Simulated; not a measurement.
# Li32MgH32: results and run times by method

The system is a supercell of composition Li32MgH32 with a charge of +2 per cell. A run at the HSE06 level (65 atoms, 1×1×1 shifted k mesh) finished in 6.7 s, on one NVIDIA GB300 GPU and 8 threads of an Arm Neoverse V2. Every run below took under ten seconds.

Cell: 65 atoms, edges of 7.960 Å, angles of 90°, 7.76 Å³ per atom. Single points with forces, populations and analysis of states, computed with an electronic-structure code. Settings: a 1×1×1 shifted k mesh; no spin polarisation; symmetry off. Each one ran with one NVIDIA GB300 GPU and 8 threads of an Arm Neoverse V2.
- r²SCAN (plane waves to 500 eV with PAW): 2.8 s; gap 5.21 eV, largest force 0.092 eV/Å
- HSE06 (plane waves to 420 eV with PAW): 6.7 s; largest force 0.058 eV/Å

No cost ratio is given, since the runs differ in settings. At one k point in this cell, the results of HSE06 may be off.

The HSE06 run was launched with `dft run in.yaml --threads 8 --pin off --max-ram 118750MiB --runs-dir r --events-out ev --progress --plain --backend cuda --devices 0,`.

Times are wall-clock times, each measured once on a host shared with other jobs, which makes it rough. Other jobs may have used the GPU too. The times of the program are those of a development build of December 2026. Gaps lie between the cell's highest filled and lowest empty level on the k mesh. The 1×1×1 mesh is coarse, and a denser one would cost more. Results belong to these settings; their convergence is not shown here.
